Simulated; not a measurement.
# How long does CCSD(T) take for C2H4FSi?

C2H4FSi (SMILES C=C[SiH-]F) has 8 atoms, and is taken here with a charge of −1 and with spin multiplicity 1. A run at the CCSD(T)/def2-SVPD level (119 basis functions) took 37 s, on 2 threads of an AMD EPYC (Zen 3). Every run below took under a minute.

Neighbour distances include: Si–F 1.76 Å, Si–C 1.93 Å, C–C 1.36 Å, Si–H 1.56 Å. Single points, computed with an electronic-structure code. Each one ran with 2 threads of an AMD EPYC (Zen 3).
- PBE0 (def2-TZVPD, 193 functions; also forces): 13 s; energy −467.75396 hartree, HOMO–LUMO gap 4.19 eV
- MP2 (def2-TZVPPD, 230 functions; 8 frozen orbitals): 30 s; energy −467.24289 hartree, correlation energy −0.71492 hartree
- CCSD(T) (def2-SVPD, 119 functions; 8 frozen orbitals): 37 s; energy −466.87546 hartree, correlation energy −0.65241 hartree

No ratio to PBE0/def2-TZVPD is drawn for MP2/def2-TZVPPD or CCSD(T)/def2-SVPD, since the runs differ in settings.

Another geometry was used too. Neighbour distances include: Si–F 1.71 Å, Si–C 1.86 Å, C–C 1.34 Å, Si–H 1.51 Å. Single point, computed with an electronic-structure code. Settings: def2-SVPD (119 functions); no search from other starts. r²SCAN-D4 took 5.7 s on 2 threads of an AMD EPYC (Zen 3). Result: energy −467.64917 hartree.

The CCSD(T)/def2-SVPD run was launched with `dft run input.yaml --threads 2 --pin off --max-ram 4350MiB --events-out events.jsonl --progress --plain --runs-dir runs`.

Each time is the wall time of a single run on a host shared with other jobs, which makes it rough. The times of the program are those of a development build of December 2026. Unless noted, its times include a search for a lower state from other starts. Results belong to these settings; their convergence is not shown here.
